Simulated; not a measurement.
# Zn17Si16P32: results and run times by method

The system is a supercell of composition Zn17Si16P32 with a charge of +1 per cell. A run at the HSE06 level (65 atoms, 1×1×1 shifted k mesh) needed 34 s, on one NVIDIA GB200 GPU and 8 threads of an Arm Neoverse V2. Every run below took under a minute.

Cell: 65 atoms, edges of 10.705, 10.705 and 10.445 Å, angles of 90°, 18.41 Å³ per atom. Single points with forces, populations and analysis of states, run with an electronic-structure code. Settings: a 1×1×1 shifted k mesh; spin-polarised; symmetry off. Each run used one NVIDIA GB200 GPU and 8 threads of an Arm Neoverse V2.
- r²SCAN (plane waves to 500 eV with PAW): 5.5 s; gap 0.25 eV, largest force 0.156 eV/Å, net moment 1.00 μB
- HSE06 (plane waves to 420 eV with PAW): 34 s; largest force 0.354 eV/Å

No cost ratio is given, since the runs differ in settings. At one k point in this cell, the results of HSE06 may be off.

The HSE06 run was launched with `dft run in.yaml --threads 8 --pin off --max-ram 118750MiB --runs-dir r --events-out ev --progress --plain --backend cuda --devices 0, --max-vram 170GiB`.

Times are wall-clock times, each measured once on a host shared with other jobs, which makes it rough. Other jobs may have used the GPU too. The times of the program are those of a development build of December 2026. With spin, its times can include a search for a lower state. Gaps lie between the cell's highest filled and lowest empty level on the k mesh. Results belong to these settings; their convergence is not shown here.
